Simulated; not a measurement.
# Mo2Si at 3 levels of theory: results, times and hardware

Mo2Si has 3 atoms, and is taken here with a charge of +1 and with spin multiplicity 2. A run at the PBE0-D4/def2-TZVP level (117 basis functions) needed 39 s, on 4 threads of an AMD EPYC 7B13 (Zen 3). Every run below took under a minute.

Neighbour distances: Mo–Mo 2.01 Å, Mo–Si 2.39 Å. Single points, run with an electronic-structure code. Settings: def2-TZVP (117 functions); unrestricted; core potential. Hardware for each run: 4 threads of an AMD EPYC 7B13 (Zen 3).

| Method | Energy (hartree) | Wall time | Notes |
| --- | --- | --- | --- |
| PBE-D4 | −425.51082 | 3.0 s | no search from other starts; started from an earlier run |
| r²SCAN-D4 | −425.60858 | 8.5 s | no search from other starts; started from an earlier run |
| PBE0-D4 | −425.41342 | 39 s |  |

No ratio to PBE-D4 is drawn for r²SCAN-D4 or PBE0-D4, because of different settings or a start from an earlier run. ⟨S²⟩ of the unrestricted determinant reaches 1.58, against 0.75 for a pure spin state.

The PBE0-D4 run was launched with `dft run in.yaml --threads 4 --pin off --events-out ev --progress --plain --max-ram 3916MiB`.

Times are wall-clock times, each measured once on a host shared with other jobs, which makes it rough. The times of the program are those of a development build of December 2026. Unless noted, its times include a search for a lower state from other starts. Results belong to these settings; their convergence is not shown here.
